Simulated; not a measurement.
CH4BrSiSn: results and run times by method

CH4BrSiSn (SMILES [SiH2+][CH2][Sn][Br]) has 8 atoms, and is taken here with a charge of +1 and with spin multiplicity 1. A run at the r²SCAN-D4/def2-SVP level (110 basis functions) took 2.6 s, on 2 threads of an Arm Neoverse V1.

Neighbour distances include: Sn–Br 2.49 Å, Sn–C 2.53 Å, Si–C 1.84 Å, Si–H 1.46 Å. Single points, run with an electronic-structure code. Each run used 2 threads of an Arm Neoverse V1.

Method     Basis                     Energy (hartree)  Wall time  Notes
r²SCAN-D4  def2-SVP (110 functions)  −3117.77388       2.6 s      no search from other starts; core potential
HF         STO-3G (63 functions)     −8833.10921       0.72 s

No cost ratio is given, since the runs differ in settings.

The r²SCAN-D4/def2-SVP run was launched with:
    dft run input.yaml --threads 2 --pin off --max-ram 4350MiB --events-out events.jsonl --progress --plain --runs-dir runs

Times are wall-clock times, each measured once on a shared host, where other jobs can slow it. The times of the program are those of a development build of December 2026. Unless noted, its times include a search for a lower state from other starts. Results belong to these settings; their convergence is not shown here.
